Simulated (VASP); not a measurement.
# What PBEsol and HSE06 cost for Be25SiO24

The system is a slab of composition Be25SiO24. A run at the HSE06 level (50 atoms, 1×1×1 k mesh) needed 16 min in VASP, on one NVIDIA H100 GPU and 4 MPI ranks on an AMD EPYC 7R13 (Zen 3).

Cell: 50 atoms, edges of 13.334, 13.334 and 15.000 Å, angles of 90°, 90° and 120°. Single points with forces, stress and fields on a grid, computed with VASP 6.6.1. Settings: plane waves to 520 eV with PAW (Be, O, Si); a 1×1×1 k mesh; no spin polarisation.

| Method | Gap (eV) | Largest force (eV/Å) | Wall time | Hardware | Notes |
| --- | --- | --- | --- | --- | --- |
| PBEsol | 0.88 | 0.040 | 18 min | 1 MPI rank, AMD EPYC 7R13 (Zen 3) |  |
| HSE06 | 1.96 | 0.271 | 16 min | 1 × NVIDIA H100 + 4 MPI ranks, AMD EPYC 7R13 (Zen 3) | PRECFOCK = Fast |

No cost ratio is given, since the runs differ in hardware and settings. From PBEsol to HSE06 the gap goes from 0.88 to 1.96 eV. The time of HSE06 includes a first step with PBE, which took 2.1 min. A busy host probably lengthened the runs of PBEsol and HSE06.

Each step of the HSE06 run was launched with `mpirun -np 4 vasp_gam > vasp.out`.

Times are wall-clock times, each measured once on a host shared with other jobs, which makes it rough. Other jobs may have used the GPU too. Gaps lie between the cell's highest filled and lowest empty level on the k mesh. Results belong to these settings; their convergence is not shown here.
